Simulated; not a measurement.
# C3H6OZn at 2 levels of theory: results, times and hardware

C3H6OZn has 11 atoms, and is taken here as neutral and with spin multiplicity 1. A run at the r²SCAN-D4/def2-SVP level (117 basis functions) finished in 2.9 s, on 2 threads of an Arm Neoverse V1. Every run below took under ten seconds.

Neighbour distances include: Zn–O 2.10 Å, Zn–C 2.06 to 2.27 Å, C–O 1.25 Å, C–C 1.44 to 1.51 Å. Single points, computed with an electronic-structure code. Hardware for each run: 2 threads of an Arm Neoverse V1.
- r²SCAN-D4 (def2-SVP, 117 functions; no search from other starts): 2.9 s; energy −1972.00329 hartree
- HF (STO-3G, 44 functions): 1.2 s; energy −1946.71489 hartree

No cost ratio is given, since the runs differ in settings.

The r²SCAN-D4/def2-SVP run was launched with `dft run input.yaml --threads 2 --pin off --max-ram 4350MiB --events-out events.jsonl --progress --plain --runs-dir runs`.

Each time is the wall time of a single run on a host shared with other jobs, which makes it rough. The times of the program are those of a development build of December 2026. Unless noted, its times include a search for a lower state from other starts. Results belong to these settings; their convergence is not shown here.
